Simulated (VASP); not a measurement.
# Zn16Si16P32 at 2 levels of theory: results, times and hardware

The system is a disordered cell of composition Zn16Si16P32. A run at the HSE06 level (64 atoms, 1×1×1 k mesh) took 14 min in VASP, with 4 MPI ranks on an AMD EPYC 7R13 (Zen 3).

Cell: 64 atoms, edges of 11.079, 11.079 and 10.811 Å, angles of 90°, 20.73 Å³ per atom. Single points with forces and stress, run with VASP 6.6.1. Settings: plane waves to 400 eV with PAW (P, Si, Zn); a 1×1×1 k mesh; no spin polarisation.

| Method | Gap (eV) | Pressure (GPa) | Largest force (eV/Å) | Wall time | Hardware | Notes |
| --- | --- | --- | --- | --- | --- | --- |
| PBEsol | 0.60 | 0.0 | 0.054 | 3.6 min | 1 MPI rank, Intel Xeon 6975P-C (Granite Rapids) |  |
| HSE06 | 1.11 | 0.9 | 0.511 | 14 min | 4 MPI ranks, AMD EPYC 7R13 (Zen 3) | PRECFOCK = Fast |

No cost ratio is given, since the runs differ in hardware and settings. The gap is 0.51 eV wider with HSE06 than with PBEsol. The time of HSE06 includes a first step with PBE, which took 98 s. A busy host probably lengthened the run of HSE06.

Each step of the HSE06 run was launched with `mpirun -np 4 vasp_gam > vasp.out`.

Each time is the wall time of a single run on a host shared with other jobs, which makes it rough. Gaps lie between the cell's highest filled and lowest empty level on the k mesh. Results belong to these settings; their convergence is not shown here.
